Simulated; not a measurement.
How long does CCSDT(Q) take for GaF?

GaF has 2 atoms, and is taken here as neutral and with spin multiplicity 3, which need not be its ground state. A run at the CCSDT(Q)/cc-pVTZ level (73 basis functions) needed 1.9 min, on 1 thread of an Arm Neoverse V1. Every run below took under five minutes.

Neighbour distances: Ga–F 1.76 Å. Single points, computed with an electronic-structure code.

Method         Basis                   Energy (hartree)  Correlation energy (hartree)  Wall time  Hardware                         Notes
PBE            cc-pVTZ (73 functions)  −2024.29628       –                             4.5 s      1 thread, Arm Neoverse V1        unrestricted
r²SCAN         cc-pVTZ (73 functions)  −2024.63259       –                             6.5 s      1 thread, Arm Neoverse V1        unrestricted
HF             cc-pVTZ (73 functions)  −2022.71402       –                             1.1 s      1 thread, Arm Neoverse V1        unrestricted
HSE06          cc-pVTZ (73 functions)  −2024.33092       –                             2.8 s      1 thread, Arm Neoverse V1        unrestricted
PBE0           cc-pVTZ (73 functions)  −2024.33508       –                             1.8 s      1 thread, Arm Neoverse V1        unrestricted
ωB97M-V        cc-pVTZ (73 functions)  −2024.55237       –                             7.5 s      1 thread, Arm Neoverse V1        unrestricted
PBE-QIDH       cc-pVTZ (73 functions)  −2023.93580       –                             3.0 s      1 thread, Arm Neoverse V1        15 frozen orbitals; unrestricted
MP2            cc-pVDZ (41 functions)  −2022.81995       −0.21719                      19 s       1 thread, Intel Xeon at 2.5 GHz  15 frozen orbitals; restricted open-shell; density fitting
RPA@PBE        cc-pVTZ (73 functions)  −2023.13871       −0.46738                      6.5 s      1 thread, Arm Neoverse V1        15 frozen orbitals; unrestricted
MRCISD+Q(6,5)  STO-3G (23 functions)   −2013.84290       –                             0.84 s     1 thread, Arm Neoverse V1        frozen core; restricted open-shell; no search from other starts; scalar-relativistic
CCSD(T)        cc-pVTZ (73 functions)  −2023.01188       −0.29785                      9.5 s      1 thread, Arm Neoverse V1        15 frozen orbitals; unrestricted
CCSDT(Q)       cc-pVTZ (73 functions)  −2023.01251       −0.29849                      1.9 min    1 thread, Arm Neoverse V1        15 frozen orbitals; unrestricted

No ratio to PBE/cc-pVTZ is drawn for the higher levels, because of different hardware or settings or searches for a lower state. CCSDT(Q)/cc-pVTZ lies 0.63 millihartree below CCSD(T)/cc-pVTZ. A busy host probably lengthened the run of MP2/cc-pVDZ.

The CCSDT(Q)/cc-pVTZ run was launched with:
    dft run in.yaml --threads 1 --pin off --events-out ev --progress --plain --max-ram 2393MiB

Each time is the wall time of a single run on a host shared with other jobs, which makes it rough. The program was a development build of December 2026, and later builds may differ in speed. Unless noted, its times include a search for a lower state from other starts. The results hold for the settings shown, and need not be converged.
